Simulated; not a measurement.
NHSO at 2 levels of theory: results, times and hardware

NHSO (SMILES N=S=O) has 4 atoms, and is taken here as neutral and with spin multiplicity 3, which need not be its ground state. A run at the PBE0/def2-TZVPD level (132 basis functions) finished in 19 s, on 1 thread of an Intel Xeon Platinum 8488C (Sapphire Rapids). Every run below took under a minute.

Neighbour distances: S–O 1.48 Å, N–S 1.54 Å, N–H 1.03 Å. Single point, run with an electronic-structure code. Settings: def2-TZVPD (132 functions); unrestricted. PBE0 took 19 s on 1 thread of an Intel Xeon Platinum 8488C (Sapphire Rapids). Result: energy −528.41480 hartree.

Another geometry was used too. Neighbour distances: S–O 1.45 Å, N–S 1.51 Å, N–H 1.01 Å. Single point, computed with an electronic-structure code. Settings: def2-SVP (51 functions); unrestricted; no search from other starts. r²SCAN-D4 took 4.8 s on 1 thread of an Intel Xeon Platinum 8488C (Sapphire Rapids). Result: energy −528.26995 hartree.

The PBE0/def2-TZVPD run was launched with:
    dft run input.yaml --threads 1 --pin off --max-ram 2610MiB --events-out events.jsonl --progress --plain --runs-dir runs

Each time is the wall time of a single run on a host shared with other jobs, which makes it rough. The times of the program are those of a development build of December 2026. Unless noted, its times include a search for a lower state from other starts. Results belong to these settings; their convergence is not shown here.
